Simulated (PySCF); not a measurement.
Timings for C7H11N: PBE0 and B3LYP

C7H11N (SMILES [C-]#[N+]C1CCCCC1) has 19 atoms, and is taken here as neutral and with spin multiplicity 1. A run at the B3LYP/def2-SVPD level (248 basis functions) took 18 s in PySCF, on 1 thread of an Arm Neoverse V2. Every run below took under a minute.

Neighbour distances: C–N 1.16 to 1.40 Å, C–C 1.53 Å, C–H 1.09 to 1.10 Å. NMR calculation with field gradients, computed with PySCF 2.14.0 (with in-house routines). Settings: pcSseg-1 (191 functions); density fitting; continuum solvent, chloroform. PBE0 took 30 s on 1 thread of an Arm Neoverse V1. Result: mean C shielding 131.7 ppm, mean H shielding 29.84 ppm, HOMO–LUMO gap 9.32 eV.

Another geometry was used too. Neighbour distances: C–N 1.17 to 1.42 Å, C–C 1.52 to 1.53 Å, C–H 1.10 to 1.11 Å. Single point, run with PySCF 2.14.0 (with in-house routines). Settings: def2-SVPD (248 functions); density fitting; continuum solvent, chloroform. B3LYP took 18 s on 1 thread of an Arm Neoverse V2. Result: energy −327.87578 hartree, HOMO–LUMO gap 8.68 eV, dipole 5.21 D.

Each time is the wall time of a single run on a shared host, where other jobs can slow it. The results hold for the settings shown, and need not be converged.
